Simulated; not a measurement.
# How long does r²SCAN take for C4H4BrClO?

C4H4BrClO (SMILES O=CC=C(Br)CCl) has 11 atoms, and is taken here as neutral and with spin multiplicity 1. A run at the r²SCAN-D4/def2-SVP level (140 basis functions) needed 2.5 s, on 4 threads of an Arm Neoverse V1.

Neighbour distances include: C–Br 1.89 Å, C–Cl 1.80 Å, C–O 1.20 Å, C–C 1.34 to 1.49 Å. Single points, run with an electronic-structure code. Hardware for each run: 4 threads of an Arm Neoverse V1.

| Method | Basis | Energy (hartree) | Wall time | Notes |
| --- | --- | --- | --- | --- |
| r²SCAN-D4 | def2-SVP (140 functions) | −3263.58536 | 2.5 s | no search from other starts |
| HF | STO-3G (56 functions) | −3224.97467 | 0.28 s |  |

No cost ratio is given, since the runs differ in settings.

The r²SCAN-D4/def2-SVP run was launched with `dft run input.yaml --threads 4 --pin off --max-ram 7830MiB --events-out events.jsonl --progress --plain --runs-dir runs`.

Each time is the wall time of a single run on a shared host, where other jobs can slow it. The times of the program are those of a development build of December 2026. Unless noted, its times include a search for a lower state from other starts. The results hold for the settings shown, and need not be converged.
